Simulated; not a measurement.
# Timings for PdP2Cl2F6: PBE, PBE0 and more

PdP2Cl2F6 has 11 atoms, and is taken here with a charge of −1 and with spin multiplicity 2. A run at the PBE0-D4/def2-TZVP level (374 basis functions) took 53 s, on 6 threads of an Intel Xeon at 2.5 GHz. Every run below took under a minute.

Neighbour distances: Pd–Cl 2.31 Å, Pd–P 2.24 Å, P–F 1.57 Å. Single points, computed with an electronic-structure code. Settings: def2-TZVP (374 functions); unrestricted; no search from other starts; core potential. Each run used 6 threads of an Intel Xeon at 2.5 GHz.

| Method | Energy (hartree) | Wall time | Notes |
| --- | --- | --- | --- |
| PBE-D4 | −2329.62806 | 14 s | started from an earlier run |
| r²SCAN-D4 | −2330.54330 | 33 s | started from an earlier run |
| PBE0-D4 | −2329.70379 | 53 s |  |

No ratio to PBE-D4 is drawn for r²SCAN-D4 or PBE0-D4, because of different settings or a start from an earlier run. The highest filled level lies above zero in at least one run, where the extra charge is then held only by the finite basis.

The PBE0-D4 run was launched with `dft run in.yaml --threads 6 --pin off --events-out ev --progress --plain --max-ram 7833MiB`.

Each time is the wall time of a single run on a shared host, where other jobs can slow it. The times of the program are those of a development build of December 2026. Results belong to these settings; their convergence is not shown here.
